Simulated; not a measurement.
# How long does CCSD(T) take for BSi3H9O3?

BSi3H9O3 has 16 atoms, and is taken here with a charge of +1 and with spin multiplicity 2. A run at the CCSD(T)/def2-TZVPP level (376 basis functions) finished in 2.4 min, on one NVIDIA H100 GPU and 2 threads of an AMD EPYC 7R13 (Zen 3).

Neighbour distances: Si–O 1.66 Å, B–O 1.36 Å, Si–H 1.48 Å. Single points, run with an electronic-structure code. Settings: unrestricted. Hardware for each run: one NVIDIA H100 GPU and 2 threads of an AMD EPYC 7R13 (Zen 3).

| Method | Basis | Energy (hartree) | Correlation energy (hartree) | Wall time | Notes |
| --- | --- | --- | --- | --- | --- |
| PBE-D4 | def2-TZVPP (376 functions) | −1123.70347 | – | 46 s |  |
| r²SCAN-D4 | def2-TZVPP (376 functions) | −1124.23644 | – | 36 s |  |
| B3LYP-D4 | def2-TZVPP (376 functions) | −1124.52845 | – | 16 s |  |
| PBE0-D4 | def2-TZVPP (376 functions) | −1123.78039 | – | 16 s |  |
| ωB97M-V | def2-TZVPP (376 functions) | −1124.25155 | – | 32 s |  |
| B2PLYP | def2-TZVPP (376 functions) | −1123.88404 | – | 44 s | 19 frozen orbitals |
| MP2 | def2-QZVPP (708 functions) | −1122.59666 | −1.19748 | 57 s | 19 frozen orbitals |
| CCSD(T) | def2-TZVPP (376 functions) | −1122.60527 | −1.24717 | 2.4 min | 19 frozen orbitals |

No ratio to PBE-D4/def2-TZVPP is drawn for the higher levels, because of different settings or searches for a lower state. The T1 diagnostic reaches 0.054, so coupled cluster is less dependable here than usual.

The CCSD(T)/def2-TZVPP run was launched with `dft run in.yaml --threads 2 --pin off --events-out ev --progress --plain --max-ram 20480MiB --backend cuda --devices 0, --max-vram 18GiB`.

Times are wall-clock times, each measured once on a shared host, where other jobs can slow it. Other jobs may have used the GPU too. The times of the program are those of a development build of December 2026. Unless noted, its times include a search for a lower state from other starts. Results belong to these settings; their convergence is not shown here.
